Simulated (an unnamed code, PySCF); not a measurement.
# What r²SCAN cost for C6H7P

C6H7P (SMILES P#CC1=CCCC1) has 14 atoms, and is taken here as neutral and with spin multiplicity 1.

Neighbour distances: C–P 1.56 Å, C–C 1.34 to 1.54 Å, C–H 1.08 to 1.09 Å. Single points, run with the unnamed code. Each run used 2 threads of an Intel Xeon at 2.7 GHz.

| Method | Basis | Energy (hartree) | Wall time | Notes |
| --- | --- | --- | --- | --- |
| r²SCAN-D4 | def2-SVP (137 functions) | −573.70357 | 2.8 s | no search from other starts |
| HF | STO-3G (46 functions) | −565.34173 | 0.43 s |  |

No cost ratio is given, since the runs differ in settings.

Another geometry was used too. Neighbour distances: C–P 1.55 Å, C–C 1.34 to 1.52 Å, C–H 1.10 to 1.16 Å. TDDFT calculation with polarisability and fields on a grid, run with PySCF 2.14.0 (with in-house routines). Settings: def2-SVPD (200 functions); density fitting; CAM-B3LYP (5 singlets and 2 triplets). Result: lowest singlet excitation 3.82 eV, HOMO–LUMO gap 6.92 eV.

The r²SCAN-D4/def2-SVP run was launched with `dft run input.yaml --threads 2 --pin off --max-ram 5220MiB --events-out events.jsonl --progress --plain --runs-dir runs`.

Each time is the wall time of a single run on a host shared with other jobs, which makes it rough. The unnamed code was a development build of December 2026, and later builds may differ in speed. Unless noted, its times include a search for a lower state from other starts. The results hold for the settings shown, and need not be converged.
